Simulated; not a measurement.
The cost of calculations on C3H6BN

C3H6BN has 11 atoms, and is taken here as neutral and with spin multiplicity 1. A run at the CCSD(T)/def2-TZVPP level (239 basis functions) finished in 5.6 min, on 4 threads of an Arm Neoverse V2, building on an earlier run.

Neighbour distances: C–N 1.18 Å, B–C 1.56 to 1.57 Å, C–H 1.11 to 1.12 Å. Single points, computed with an electronic-structure code. Settings: no search from other starts. Each run used 4 threads of an Arm Neoverse V2.

Method      Basis                       Energy (hartree)  Correlation energy (hartree)  HOMO–LUMO gap (eV)  Wall time  Notes
LDA         def2-TZVP (191 functions)   −195.75836        –                             4.57                0.80 s     started from an earlier run
PBE-D4      def2-TZVP (191 functions)   −197.34447        –                             4.65                1.2 s      started from an earlier run
B97M-V      def2-TZVP (191 functions)   −197.61568        –                             5.30                5.5 s      started from an earlier run
r²SCAN-D4   def2-TZVP (191 functions)   −197.48722        –                             5.19                2.6 s      started from an earlier run
HF          6-31G (57 functions)        −196.16698        –                             14.13               0.20 s
BHLYP-D4    def2-TZVP (191 functions)   −197.49650        –                             9.31                1.7 s      started from an earlier run
HSE06-D4    def2-TZVP (191 functions)   −197.35168        –                             6.18                1.8 s      started from an earlier run
r²SCANh-D4  def2-TZVP (191 functions)   −197.47740        –                             6.04                2.7 s      started from an earlier run
MP2         def2-TZVP (191 functions)   −197.08852        −0.77117                      –                   1.5 s      5 frozen orbitals; started from an earlier run
RPA@PBE     def2-TZVP (191 functions)   −197.53437        −1.26291                      –                   3.1 s      5 frozen orbitals; started from an earlier run
CCSD(T)     def2-TZVPP (239 functions)  −197.17760        −0.85834                      –                   5.6 min    5 frozen orbitals; started from an earlier run

No ratio to PBE-D4/def2-TZVP is drawn for the higher levels, because of different settings or a start from an earlier run.

The CCSD(T)/def2-TZVPP run was launched with:
    dft run in.yaml --threads 4 --pin off --events-out ev --progress --plain --max-ram 3916MiB

Times are wall-clock times, each measured once on a host shared with other jobs, which makes it rough. The program was a development build of December 2026, and later builds may differ in speed. The results hold for the settings shown, and need not be converged.
